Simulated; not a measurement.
# The cost of calculations on CoCl3

CoCl3 has 4 atoms, and is taken here with a charge of +1 and with spin multiplicity 6, which need not be its ground state. A run at the CCSD(T)/def2-TZVP level (156 basis functions) finished in 3.0 min, on 4 threads of an Arm Neoverse V2, building on an earlier run. Every run below took under five minutes.

Neighbour distances: Co–Cl 2.11 Å. Single points, computed with an electronic-structure code. Settings: def2-TZVP (156 functions); unrestricted; no search from other starts; started from an earlier run. Each one ran with 4 threads of an Arm Neoverse V2.

| Method | Energy (hartree) | Correlation energy (hartree) | Wall time | Notes |
| --- | --- | --- | --- | --- |
| PBE-D4 | −2762.37874 | – | 2.9 s |  |
| r²SCAN-D4 | −2763.05844 | – | 7.5 s |  |
| PBE0-D4 | −2762.43945 | – | 6.0 s |  |
| CCSD(T) | −2760.75068 | −1.10409 | 3.0 min | 20 frozen orbitals |

No ratio to PBE-D4 is drawn for r²SCAN-D4, PBE0-D4 or CCSD(T), because of different settings or a start from an earlier run. The T1 diagnostic reaches 0.070, so coupled cluster is less dependable here than usual.

The CCSD(T) run was launched with `dft run in.yaml --threads 4 --pin off --events-out ev --progress --plain --max-ram 3916MiB`.

Each time is the wall time of a single run on a host shared with other jobs, which makes it rough. The program was a development build of December 2026, and later builds may differ in speed. The results hold for the settings shown, and need not be converged.
